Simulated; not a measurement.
# The cost of calculations on AsP

The system is a crystal of composition AsP. A run at the HSE06 level (4 atoms, 8×6×8 k mesh) took 13 min, on 4 threads of an Arm Neoverse N1.

Starting cell: 4 atoms, space group Cmc2_1, edges of 3.401, 4.689 and 5.890 Å, angles of 90°, 106.8° and 90°, 22.48 Å³ per atom. Relaxations of cell and atoms, run with an electronic-structure code. Settings: a 6×4×6 k mesh; no spin polarisation.

| Method | Basis | Relaxed volume (Å³/atom) | Gap (eV) | Wall time | Hardware |
| --- | --- | --- | --- | --- | --- |
| LDA | PAW, 420 eV | 19.07 | 0.16 | 6.9 s | 4 threads, Intel Xeon 6975P-C (Granite Rapids) |
| PBEsol | PAW, 420 eV | 19.52 | 0.22 | 17 s | 4 threads, Intel Xeon Platinum 8259CL (Cascade Lake) |
| r²SCAN+rVV10 | PAW, 500 eV | 21.46 | 0.11 | 52 s | 4 threads, Intel Xeon Platinum 8259CL (Cascade Lake) |

No ratio to LDA is drawn for r²SCAN+rVV10, since the runs differ in hardware and settings.

Another cell: 4 atoms, space group Cmc2_1, edges of 3.543, 3.905 and 5.384 Å, angles of 90°, 109.2° and 90°, 17.59 Å³ per atom. Single points with forces, stress and bands on a path, run with an electronic-structure code. Settings: plane waves to 420 eV with PAW; no spin polarisation.

| Method | k mesh | Gap (eV) | Pressure (GPa) | Largest force (eV/Å) | Wall time | Hardware | Notes |
| --- | --- | --- | --- | --- | --- | --- | --- |
| LDA-D3(BJ) | 12×12×12 | none | 0.0 | 0.000 | 15 s | 4 threads, Intel Xeon 6975P-C (Granite Rapids) | also DOS and fields on a grid |
| HSE06 | 8×6×8 | none | 7.0 | 0.328 | 13 min | 4 threads, Arm Neoverse N1 |  |

No ratio is drawn from the two times, since the runs differ in hardware and settings.

The HSE06 run was launched with `dft run input.yaml --threads 4 --pin off --max-ram 6144MiB --backend cpu --events-out ev --progress --plain --runs-dir out`.

Each time is the wall time of a single run on a host shared with other jobs, which makes it rough. The times of the program are those of a development build of December 2026. Gaps are read on the k mesh, which can miss the band edges. Results belong to these settings; their convergence is not shown here.
